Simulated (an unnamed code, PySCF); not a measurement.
# Timings for C6H6BBr: r²SCAN, CCSD(T) and more

C6H6BBr (SMILES Bc1ccc(Br)cc1) has 14 atoms, and is taken here as neutral and with spin multiplicity 1. A run at the CCSD(T)/def2-SVP level (160 basis functions) finished in 3.0 min in the unnamed code, on 2 threads of an Intel Xeon at 2.5 GHz (Skylake/Cascade Lake).

Neighbour distances include: C–Br 1.90 Å, C–C 1.39 to 1.41 Å, B–C 1.54 Å, C–H 1.09 Å. Single points, computed with the unnamed code. Each one ran with 2 threads of an Intel Xeon at 2.5 GHz (Skylake/Cascade Lake).

| Method | Basis | Energy (hartree) | Correlation energy (hartree) | Wall time | Notes |
| --- | --- | --- | --- | --- | --- |
| MP2 | def2-TZVPP (349 functions) | −2829.19332 | −1.31502 | 69 s | 16 frozen orbitals |
| CCSD(T) | def2-SVP (160 functions) | −2828.46400 | −1.17782 | 3.0 min | 16 frozen orbitals |

No cost ratio is given, since the runs differ in settings.

Another geometry was used too. Neighbour distances include: C–Br 1.88 Å, C–C 1.39 to 1.41 Å, B–C 1.54 Å, C–H 1.09 Å. TDDFT calculation with polarisability, computed with PySCF 2.14.0 (with in-house routines). Settings: def2-SVPD (229 functions); density fitting; continuum solvent, dimethylsulfoxide; B3LYP (6 singlets). Result: lowest singlet excitation 4.43 eV, HOMO–LUMO gap 4.81 eV.

Another geometry was used too. Neighbour distances include: C–Br 1.91 Å, C–C 1.38 to 1.40 Å, B–C 1.55 Å, C–H 1.08 Å. Single point, computed with the unnamed code. Settings: def2-SVP (160 functions); no search from other starts. r²SCAN-D4 took 2.5 s on 4 threads of an Arm Neoverse V1. Result: energy −2830.57474 hartree.

The CCSD(T)/def2-SVP run was launched with `dft run input.yaml --threads 2 --pin off --max-ram 5220MiB --events-out events.jsonl --progress --plain --runs-dir runs`.

Times are wall-clock times, each measured once on a host shared with other jobs, which makes it rough. The times of the unnamed code are those of a development build of December 2026. Unless noted, its times include a search for a lower state from other starts. The results hold for the settings shown, and need not be converged.
